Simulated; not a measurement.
# Timings for HgCd2O3: PBE and r²SCAN

The system is a crystal of composition HgCd2O3. A run at the r²SCAN level (12 atoms, 12×12×6 k mesh) took 9.1 min, on 4 threads of an Arm Neoverse V2. Every run below took under ten minutes.

Cell: 12 atoms, space group C2/c, edges of 8.002, 8.002 and 6.712 Å, angles of 102.1°, 102.1° and 24.3°, 14.40 Å³ per atom. Single points, run with an electronic-structure code. Settings: a 12×12×6 k mesh; no spin polarisation. Each run used 4 threads of an Arm Neoverse V2.

| Method | Basis | Gap (eV) | Pressure (GPa) | Largest force (eV/Å) | Wall time | Notes |
| --- | --- | --- | --- | --- | --- | --- |
| PBE | PAW, 420 eV | 0.31 | – | – | 70 s | started from an earlier run; also analysis of states |
| r²SCAN | PAW, 500 eV | 0.48 | −4.9 | 0.124 | 9.1 min | also forces, stress, bands on a path, DOS, populations and fields on a grid |

No cost ratio is given, since the runs differ in settings.

The r²SCAN run was launched with `dft run input.yaml --threads 4 --pin off --max-ram 8192MiB --backend cpu --events-out ev --progress --plain --runs-dir out`.

Times are wall-clock times, each measured once on a shared host, where other jobs can slow it. The times of the program are those of a development build of December 2026. Gaps are read on the k mesh, which can miss the band edges. Results belong to these settings; their convergence is not shown here.
